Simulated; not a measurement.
# How long does r²SCAN take for AlGeSiH7?

AlGeSiH7 has 10 atoms, and is taken here as neutral and with spin multiplicity 1. A run at the r²SCAN-D4/def2-SVP level (103 basis functions) took 2.0 s, on 2 threads of an Intel Xeon Platinum 8259CL (Cascade Lake). Every run below took under ten seconds.

Neighbour distances include: Al–Ge 2.61 Å, Al–Si 2.47 Å, Ge–H 1.63 to 1.85 Å, Si–H 1.49 Å. Single points, computed with an electronic-structure code. Each one ran with 2 threads of an Intel Xeon Platinum 8259CL (Cascade Lake).
- r²SCAN-D4 (def2-SVP, 103 functions; no search from other starts): 2.0 s; energy −2612.53138 hartree, HOMO–LUMO gap 2.63 eV
- HF (STO-3G, 43 functions): 0.30 s; energy −2580.24141 hartree

No ratio is drawn from the two times, since the runs differ in settings.

The r²SCAN-D4/def2-SVP run was launched with `dft run input.yaml --threads 2 --pin off --max-ram 4350MiB --events-out events.jsonl --progress --plain --runs-dir runs`.

Times are wall-clock times, each measured once on a shared host, where other jobs can slow it. The times of the program are those of a development build of December 2026. Unless noted, its times include a search for a lower state from other starts. The results hold for the settings shown, and need not be converged.
